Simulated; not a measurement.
# Timings for C4H4BrNS: r²SCAN, CCSD(T) and more

C4H4BrNS (SMILES Cc1nc(Br)cs1) has 11 atoms, and is taken here as neutral and with spin multiplicity 1. A run at the CCSD(T)/def2-SVP level (140 basis functions) needed 59 s, on 2 threads of an Arm Neoverse V2. Every run below took under five minutes.

Neighbour distances include: C–Br 1.89 Å, C–S 1.73 to 1.76 Å, C–N 1.30 to 1.36 Å, C–C 1.37 to 1.50 Å. Single points, run with an electronic-structure code. Each one ran with 2 threads of an Arm Neoverse V2.

| Method | Basis | Energy (hartree) | Correlation energy (hartree) | Wall time | Notes |
| --- | --- | --- | --- | --- | --- |
| MP2 | def2-TZVPP (301 functions) | −3179.56065 | −1.29403 | 18 s | 19 frozen orbitals |
| CCSD(T) | def2-SVP (140 functions) | −3178.70855 | −1.13355 | 59 s | 19 frozen orbitals |

No cost ratio is given, since the runs differ in settings.

Another geometry was used too. Neighbour distances include: C–Br 1.88 Å, C–S 1.72 to 1.76 Å, C–N 1.28 to 1.35 Å, C–C 1.36 to 1.48 Å. Single point, computed with an electronic-structure code. Settings: def2-SVP (140 functions); no search from other starts. r²SCAN-D4 took 3.9 s on 2 threads of an Arm Neoverse V2. Result: energy −3181.18593 hartree, HOMO–LUMO gap 4.31 eV.

The CCSD(T)/def2-SVP run was launched with `dft run input.yaml --threads 2 --pin off --max-ram 5220MiB --events-out events.jsonl --progress --plain --runs-dir runs`.

Each time is the wall time of a single run on a shared host, where other jobs can slow it. The times of the program are those of a development build of December 2026. Unless noted, its times include a search for a lower state from other starts. The results hold for the settings shown, and need not be converged.
